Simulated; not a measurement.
# C3H9BN2 at 2 levels of theory: results, times and hardware

C3H9BN2 (SMILES C=CN(C)BN) has 15 atoms, and is taken here as neutral and with spin multiplicity 1. A run at the r²SCAN-D4/def2-SVP level (129 basis functions) needed 2.4 s, on 2 threads of an Intel Xeon at 2.7 GHz. Every run below took under ten seconds.

Neighbour distances include: C–N 1.38 to 1.45 Å, C–C 1.33 Å, B–N 1.40 to 1.42 Å, N–H 1.00 Å. Single points, computed with an electronic-structure code. Each run used 2 threads of an Intel Xeon at 2.7 GHz.
- r²SCAN-D4 (def2-SVP, 129 functions; no search from other starts): 2.4 s; energy −253.80224 hartree
- HF (STO-3G, 39 functions): 0.28 s; energy −249.35007 hartree

No cost ratio is given, since the runs differ in settings.

The r²SCAN-D4/def2-SVP run was launched with `dft run input.yaml --threads 2 --pin off --max-ram 4350MiB --events-out events.jsonl --progress --plain --runs-dir runs`.

Times are wall-clock times, each measured once on a host shared with other jobs, which makes it rough. The program was a development build of December 2026, and later builds may differ in speed. Unless noted, its times include a search for a lower state from other starts. The results hold for the settings shown, and need not be converged.
